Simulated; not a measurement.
# What HF and r²SCAN cost for CH4AlClGa

CH4AlClGa has 8 atoms, and is taken here with a charge of +1 and with spin multiplicity 1. A run at the r²SCAN-D4/def2-SVP level (102 basis functions) took 2.2 s, on 2 threads of an Arm Neoverse V2.

Neighbour distances include: Ga–Cl 2.51 Å, Al–Cl 2.33 Å, C–Cl 1.86 Å, Al–C 2.04 Å. Single points, run with an electronic-structure code. Hardware for each run: 2 threads of an Arm Neoverse V2.

| Method | Basis | Energy (hartree) | HOMO–LUMO gap (eV) | Wall time | Notes |
| --- | --- | --- | --- | --- | --- |
| r²SCAN-D4 | def2-SVP (102 functions) | −2667.12516 | 3.11 | 2.2 s | no search from other starts |
| HF | STO-3G (45 functions) | −2633.98828 | – | 1.0 s |  |

No ratio is drawn from the two times, since the runs differ in settings.

The r²SCAN-D4/def2-SVP run was launched with `dft run input.yaml --threads 2 --pin off --max-ram 4350MiB --events-out events.jsonl --progress --plain --runs-dir runs`.

Times are wall-clock times, each measured once on a host shared with other jobs, which makes it rough. The times of the program are those of a development build of December 2026. Unless noted, its times include a search for a lower state from other starts. Results belong to these settings; their convergence is not shown here.
